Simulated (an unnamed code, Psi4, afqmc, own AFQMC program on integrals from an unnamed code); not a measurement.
# Timings for HfCl4: PBE, CCSD(T) and more

HfCl4 has 5 atoms, and is taken here as neutral and with spin multiplicity 1. A run at the CCSD(T)/def2-TZVPP level (224 basis functions) took 3.6 s in the unnamed code, on one NVIDIA H100 GPU and 4 threads of an AMD EPYC 7R13 (Zen 3).

Neighbour distances: Hf–Cl 2.32 Å. Single points, run with the unnamed code. Settings: core potential.

| Method | Basis | Energy (hartree) | Correlation energy (hartree) | HOMO–LUMO gap (eV) | Wall time | Hardware | Notes |
| --- | --- | --- | --- | --- | --- | --- | --- |
| BLYP-D4 | def2-TZVPP (224 functions) | −1889.19413 | – | – | 1.5 s | 4 threads, AMD EPYC 7R13 (Zen 3) |  |
| PBE-D4 | def2-TZVPP (224 functions) | −1888.48865 | – | – | 1.7 s | 4 threads, AMD EPYC 7R13 (Zen 3) |  |
| B97M-V | def2-TZVPP (224 functions) | −1888.75237 | – | – | 6.0 s | 4 threads, AMD EPYC 7R13 (Zen 3) |  |
| r²SCAN-D4 | def2-TZVPP (224 functions) | −1889.12401 | – | – | 3.3 s | 4 threads, AMD EPYC 7R13 (Zen 3) |  |
| B3LYP-D4 | def2-TZVPP (224 functions) | −1889.29733 | – | – | 2.5 s | 4 threads, AMD EPYC 7R13 (Zen 3) |  |
| PBE0-D4 | def2-TZVPP (224 functions) | −1888.60193 | – | 7.60 | 2.8 s | 4 threads, AMD EPYC 7R13 (Zen 3) |  |
| ωB97M-V | def2-TZVPP (224 functions) | −1889.04903 | – | – | 7.5 s | 4 threads, AMD EPYC 7R13 (Zen 3) |  |
| PBE-QIDH | def2-TZVPP (224 functions) | −1888.18650 | – | – | 4.4 s | 4 threads, AMD EPYC 7R13 (Zen 3) | 20 frozen orbitals |
| MP2 | def2-QZVPP (361 functions) | −1887.12524 | −1.19064 | – | 3.2 s | 1 × NVIDIA H100 + 4 threads, AMD EPYC 7R13 (Zen 3) | 20 frozen orbitals |
| RPA@PBE | def2-TZVPP (224 functions) | −1887.48765 | −1.68063 | – | 4.5 s | 4 threads, AMD EPYC 7R13 (Zen 3) | 20 frozen orbitals |
| CCSD(T) | def2-TZVPP (224 functions) | −1887.04797 | −1.16468 | – | 3.6 s | 1 × NVIDIA H100 + 4 threads, AMD EPYC 7R13 (Zen 3) | 20 frozen orbitals |

On like hardware and at like settings, ωB97M-V/def2-TZVPP took about 4.5 times as long as PBE-D4/def2-TZVPP, PBE-QIDH/def2-TZVPP about 2.6 times and RPA@PBE/def2-TZVPP about 2.7 times. No ratio to PBE-D4/def2-TZVPP is drawn for MP2/def2-QZVPP or CCSD(T)/def2-TZVPP, since the runs differ in hardware or settings.

Neighbour distances: Hf–Cl 2.32 Å. Single point, computed with afqmc (an in-house AFQMC program). Settings: def2-SVP (104 functions); 32 correlated electrons; integrals made beforehand. AFQMC/CISD (phaseless, with the CISD trial state; statistical error 0.29 millihartree) result: energy −1885.92049 hartree.

The geometry is the same as just above. Single points, computed with the unnamed code. Settings: def2-TZVP (188 functions); unrestricted; core potential. Each run used one NVIDIA H100 GPU and 1 thread of an AMD EPYC 7R13 (Zen 3).

| Method | Energy (hartree) | Wall time | Notes |
| --- | --- | --- | --- |
| PBE | −1888.47876 | 2.1 s |  |
| r²SCAN | −1889.11912 | 2.6 s |  |
| PBE0 | −1888.59216 | 2.1 s |  |
| B2PLYP | −1888.52203 | 2.6 s | 24 frozen orbitals |

No ratio to PBE is drawn for r²SCAN, PBE0 or B2PLYP, because of searches for a lower state.

Neighbour distances: Hf–Cl 2.32 Å. Single points, run with Psi4 1.11. Settings: def2-SVP (104 functions); core potential.

| Method | Energy (hartree) | Correlation energy (hartree) | HOMO–LUMO gap (eV) | Notes |
| --- | --- | --- | --- | --- |
| PBE | −1887.83497 | – | 5.40 |  |
| r²SCAN | −1888.48648 | – | 5.93 | also forces |
| HF | −1885.23687 | – | 14.60 |  |
| B3LYP | −1888.63944 | – | 7.11 |  |
| DSD-PBEP86 | −1887.01131 | – | – | 20 frozen orbitals; density fitting for correlation |
| MP2 | −1885.97842 | −0.74155 | – | 20 frozen orbitals |
| MP3 | −1886.00991 | −0.77304 | – | 20 frozen orbitals |
| CCSD | −1886.01537 | −0.77850 | – | 20 frozen orbitals |

MP2 gives 95 % of the correlation energy of CCSD.

The CCSD(T)/def2-TZVPP run was launched with `dft run in.yaml --threads 4 --pin off --events-out ev --progress --plain --max-ram 63488MiB --backend cuda --devices 0, --max-vram 37GiB`.

Times are wall-clock times, each measured once on a host shared with other jobs, which makes it rough. Other jobs may have used the GPU too. The unnamed code was a development build of December 2026, and later builds may differ in speed. Unless noted, its times include a search for a lower state from other starts. Results belong to these settings; their convergence is not shown here.
